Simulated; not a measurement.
# GaBSiH6 at 2 levels of theory: results, times and hardware

GaBSiH6 has 9 atoms, and is taken here as neutral and with spin multiplicity 1. A run at the r²SCAN-D4/def2-SVP level (94 basis functions) took 1.6 s, on 2 threads of an Intel Xeon Platinum 8259CL (Cascade Lake).

Neighbour distances include: Ga–Si 2.88 Å, Ga–B 2.17 Å, B–Si 1.92 Å, Ga–H 1.63 to 1.66 Å. Single points, computed with an electronic-structure code. Each one ran with 2 threads of an Intel Xeon Platinum 8259CL (Cascade Lake).
- r²SCAN-D4 (def2-SVP, 94 functions; no search from other starts): 1.6 s; energy −2242.31287 hartree, HOMO–LUMO gap 3.16 eV
- HF (STO-3G, 38 functions): 0.63 s; energy −2214.24144 hartree

No cost ratio is given, since the runs differ in settings.

The r²SCAN-D4/def2-SVP run was launched with `dft run input.yaml --threads 2 --pin off --max-ram 4350MiB --events-out events.jsonl --progress --plain --runs-dir runs`.

Each time is the wall time of a single run on a host shared with other jobs, which makes it rough. The times of the program are those of a development build of December 2026. Unless noted, its times include a search for a lower state from other starts. The results hold for the settings shown, and need not be converged.
